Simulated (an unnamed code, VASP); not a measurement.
What r²SCAN cost for Os4

The system is an interface cell of composition Os4. A relaxation of the atoms and part of the cell at the r²SCAN level (4 atoms, 21×21×9 k mesh) needed 33 s in the unnamed code, on 4 threads of an Intel Xeon Platinum 8488C (Sapphire Rapids).

Starting cell: 4 atoms, edges of 2.735, 2.735 and 8.657 Å, angles of 90°, 90° and 120°. Relaxation of the atoms and part of the cell, run with the unnamed code. Further output: fields on a grid. Settings: plane waves to 500 eV with PAW (an earlier set); a 21×21×9 k mesh; no spin polarisation. r²SCAN took 33 s on 4 threads of an Intel Xeon Platinum 8488C (Sapphire Rapids). Result: no gap.

Another structure of this composition: 4 atoms, edges of 2.752, 2.752 and 8.708 Å, angles of 90°, 90° and 120°. Single point with forces, stress and fields on a grid, run with VASP 6.6.1. Settings: plane waves to 520 eV with PAW (Os); a 21×21×9 k mesh; no spin polarisation; PBE. Result: no gap.

The r²SCAN run was launched with:
    dft run input.yaml --threads 4 --pin off --max-ram 10240MiB --backend cpu --events-out ev --progress --plain --runs-dir out

Times are wall-clock times, each measured once on a host shared with other jobs, which makes it rough. The unnamed code was a development build of December 2026, and later builds may differ in speed. The results hold for the settings shown, and need not be converged.
